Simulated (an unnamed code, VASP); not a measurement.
# Hg3Zn: results and run times by method

The system is a crystal of composition Hg3Zn.

Cell: 4 atoms, space group Pm-3m, edges of 4.563 Å, angles of 90°, 23.76 Å³ per atom. Single points, run with VASP 6.6.1. Settings: plane waves to 500 eV with PAW (Hg, Zn); no spin polarisation.
- LDA (6×6×6 mesh): 26 s with 1 MPI rank on an AMD EPYC (Zen 5); no gap, pressure −5.7 GPa
- PBE (2×2×2 mesh): 22 s with 1 MPI rank on an AMD EPYC 7R13 (Zen 3); no gap, pressure −5.1 GPa

No cost ratio is given, since the runs differ in hardware and settings.

Another cell: 4 atoms, space group Pm-3m, edges of 4.361 Å, angles of 90°, 20.73 Å³ per atom. Single point with forces, stress, bands on a path, DOS, Bader charges, populations and fields on a grid, run with the unnamed code. Settings: plane waves to 500 eV with PAW; an 8×8×8 k mesh; no spin polarisation; started from an earlier run. r²SCAN result: no gap, pressure 3.1 GPa.

The r²SCAN run was launched with `dft run input.yaml --threads 1 --pin off --max-ram 2560MiB --backend cpu --events-out ev --progress --plain --runs-dir out`.

Times are wall-clock times, each measured once on a host shared with other jobs, which makes it rough. The unnamed code was a development build of December 2026. The 2×2×2 mesh is coarse, and a denser one would cost more. The results hold for the settings shown, and need not be converged.
